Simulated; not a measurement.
# What PBE and CCSD(T) cost for C2H7NO2Ta

C2H7NO2Ta has 13 atoms, and is taken here as neutral and with spin multiplicity 2. A run at the CCSD(T)/def2-TZVPP level (309 basis functions) took 75 s, on one NVIDIA H100 GPU and 2 threads of an AMD EPYC 7R13 (Zen 3). Every run below took under five minutes.

Neighbour distances include: Ta–O 1.90 Å, Ta–N 1.78 Å, C–O 1.39 Å, N–H 1.01 Å. Single points, computed with an electronic-structure code. Settings: unrestricted; core potential. Each one ran with one NVIDIA H100 GPU and 2 threads of an AMD EPYC 7R13 (Zen 3).

| Method | Basis | Energy (hartree) | Correlation energy (hartree) | Wall time | Notes |
| --- | --- | --- | --- | --- | --- |
| PBE | def2-TZVP (237 functions) | −342.55533 | – | 3.9 s |  |
| r²SCAN | def2-TZVP (237 functions) | −342.73281 | – | 4.9 s |  |
| B3LYP | def2-TZVP (237 functions) | −342.88233 | – | 4.0 s |  |
| PBE0 | def2-TZVP (237 functions) | −342.51474 | – | 6.0 s |  |
| ωB97M-V | def2-TZVP (237 functions) | −342.64881 | – | 9.5 s |  |
| B2PLYP | def2-TZVP (237 functions) | −342.45289 | – | 6.5 s | 9 frozen orbitals |
| MP2 | def2-QZVPP (576 functions) | −341.88675 | −1.27139 | 8.0 s | 9 frozen orbitals |
| CCSD(T) | def2-TZVPP (309 functions) | −341.86431 | −1.26375 | 75 s | 9 frozen orbitals |

No ratio to PBE/def2-TZVP is drawn for the higher levels, because of different settings or searches for a lower state.

The CCSD(T)/def2-TZVPP run was launched with `dft run in.yaml --threads 2 --pin off --events-out ev --progress --plain --max-ram 34560MiB --backend cuda --devices 0, --max-vram 37GiB`.

Each time is the wall time of a single run on a host shared with other jobs, which makes it rough. Other jobs may have used the GPU too. The program was a development build of December 2026, and later builds may differ in speed. Unless noted, its times include a search for a lower state from other starts. The results hold for the settings shown, and need not be converged.
